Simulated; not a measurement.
# What PBE and CCSD(T) cost for CH5LiNSi

CH5LiNSi has 9 atoms, and is taken here with a charge of +1 and with spin multiplicity 1. A run at the CCSD(T)/def2-TZVPP level (193 basis functions) took 48 s, on 2 threads of an Arm Neoverse V2. Every run below took under a minute.

Neighbour distances include: Si–N 1.80 Å, Si–C 1.82 Å, C–N 1.53 Å, Li–N 1.90 Å. Single points, computed with an electronic-structure code. Settings: def2-TZVPP (193 functions). Hardware for each run: 2 threads of an Arm Neoverse V2.

| Method | Energy (hartree) | Correlation energy (hartree) | HOMO–LUMO gap (eV) | Wall time | Notes |
| --- | --- | --- | --- | --- | --- |
| PBE-D4 | −392.42327 | – | – | 2.4 s |  |
| r²SCAN-D4 | −392.63112 | – | – | 5.5 s |  |
| B3LYP-D4 | −392.75647 | – | – | 3.2 s |  |
| PBE0-D4 | −392.46602 | – | 7.01 | 3.2 s |  |
| ωB97M-V | −392.64319 | – | – | 11 s |  |
| CCSD(T) | −392.06081 | −0.58999 | – | 48 s | 7 frozen orbitals |

At the same numerical settings on the same kind of machine, r²SCAN-D4 took about 2.3 times as long as PBE-D4, ωB97M-V about 4.5 times and CCSD(T) about 20 times.

The CCSD(T) run was launched with `dft run in.yaml --threads 2 --pin off --events-out ev --progress --plain --max-ram 4352MiB`.

Each time is the wall time of a single run on a host shared with other jobs, which makes it rough. The program was a development build of December 2026, and later builds may differ in speed. Unless noted, its times include a search for a lower state from other starts. Results belong to these settings; their convergence is not shown here.
